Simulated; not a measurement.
# The cost of calculations on GeSiH2Br2

GeSiH2Br2 (SMILES Br[SiH2][Ge][Br]) has 6 atoms, and is taken here as neutral and with spin multiplicity 3, which need not be its ground state. A run at the r²SCAN-D4/def2-SVP level (124 basis functions) took 6.0 s, on 2 threads of an Arm Neoverse V1. Every run below took under ten seconds.

Neighbour distances: Ge–Br 2.38 Å, Si–Br 2.24 Å, Ge–Si 2.40 Å, Si–H 1.47 Å. Single points, computed with an electronic-structure code. Settings: unrestricted. Each one ran with 2 threads of an Arm Neoverse V1.
- r²SCAN-D4 (def2-SVP, 124 functions; no search from other starts): 6.0 s; energy −7515.01527 hartree
- HF (STO-3G, 65 functions): 1.2 s; energy −7427.88162 hartree

No ratio is drawn from the two times, since the runs differ in settings.

The r²SCAN-D4/def2-SVP run was launched with `dft run input.yaml --threads 2 --pin off --max-ram 4350MiB --events-out events.jsonl --progress --plain --runs-dir runs`.

Each time is the wall time of a single run on a shared host, where other jobs can slow it. The program was a development build of December 2026, and later builds may differ in speed. Unless noted, its times include a search for a lower state from other starts. Results belong to these settings; their convergence is not shown here.
